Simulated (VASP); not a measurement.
# What PBE and r²SCANh cost for NiSi12O24

The system is a supercell of composition NiSi12O24 with a charge of +1 per cell. A run at the r²SCANh level (37 atoms, 1×1×1 k mesh) finished in 6.3 min in VASP, with 4 MPI ranks on an Intel Xeon Platinum 8488C (Sapphire Rapids). Every run below took under ten minutes.

Cell: 37 atoms, edges of 7.454, 7.454 and 10.042 Å, angles of 70.3°, 70.3° and 71.4°, 13.00 Å³ per atom. Single points with forces, stress and populations, computed with VASP 6.6.1. Settings: a 1×1×1 k mesh; spin-polarised; total moment held.

| Method | Basis | Largest force (eV/Å) | Net moment (μB) | Wall time | Hardware | Notes |
| --- | --- | --- | --- | --- | --- | --- |
| PBE | PAW (Ni, O, Si), 520 eV | 0.031 | 1.00 | 5.3 min | 1 MPI rank, Intel Xeon |  |
| r²SCANh | PAW (Ni, O, Si), 580 eV | 0.526 | 1.00 | 6.3 min | 4 MPI ranks, Intel Xeon Platinum 8488C (Sapphire Rapids) | PRECFOCK = Fast; also fields on a grid |

No cost ratio is given, since the runs differ in hardware and settings. The time of r²SCANh includes a first step with PBE, which took 81 s.

Each step of the r²SCANh run was launched with `mpirun -np 4 vasp_gam > vasp.out`.

Each time is the wall time of a single run on a host shared with other jobs, which makes it rough. The 1×1×1 mesh is coarse, and a denser one would cost more. Results belong to these settings; their convergence is not shown here.
